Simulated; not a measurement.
# Timings for K2SO4: PBE, HSE06 and more

The system is a crystal of composition K2SO4. A run at the HSE06 level (14 atoms, 4×4×2 k mesh) took 74 s, on one NVIDIA H100 GPU and 2 threads of an AMD EPYC 7R13 (Zen 3). Every run below took under five minutes.

Cell: 14 atoms, space group Cmcm, edges of 5.754, 5.754 and 7.904 Å, angles of 90°, 90° and 118.5°, 16.43 Å³ per atom. Single points with forces, stress and bands on a path, run with an electronic-structure code. Settings: no spin polarisation. Each run used one NVIDIA H100 GPU and 2 threads of an AMD EPYC 7R13 (Zen 3).
- PBE (plane waves to 420 eV with PAW; 6×6×4 mesh; also fields on a grid): 14 s; gap 5.27 eV, pressure 3.5 GPa, largest force 0.712 eV/Å
- r²SCAN (plane waves to 500 eV with PAW; 6×6×4 mesh; also fields on a grid): 10 s; gap 5.86 eV, pressure 0.0 GPa, largest force 0.004 eV/Å
- HSE06 (plane waves to 420 eV with PAW; 4×4×2 mesh): 74 s; gap 6.98 eV, pressure −0.2 GPa, largest force 0.448 eV/Å
- PBE0 (plane waves to 420 eV with PAW; 4×4×2 mesh): 76 s; gap 7.75 eV, pressure −0.3 GPa, largest force 0.458 eV/Å

No ratio to PBE is drawn for r²SCAN, HSE06 or PBE0, since the runs differ in settings.

Starting cell: 14 atoms, space group Cmcm, edges of 5.867, 5.867 and 8.012 Å, angles of 90°, 90° and 118.3°, 17.35 Å³ per atom. Relaxation of cell and atoms, computed with an electronic-structure code. Settings: plane waves to 500 eV with PAW; a 4×4×4 k mesh; no spin polarisation. r²SCAN took 23 s on one NVIDIA H100 GPU and 2 threads of an AMD EPYC 7R13 (Zen 3). Result: relaxed volume 16.43 Å³/atom, gap 5.86 eV.

Times are wall-clock times, each measured once on a shared host, where other jobs can slow it. Other jobs may have used the GPU too. The times of the program are those of a development build of December 2026. Gaps are read on the k mesh, which can miss the band edges. The results hold for the settings shown, and need not be converged.
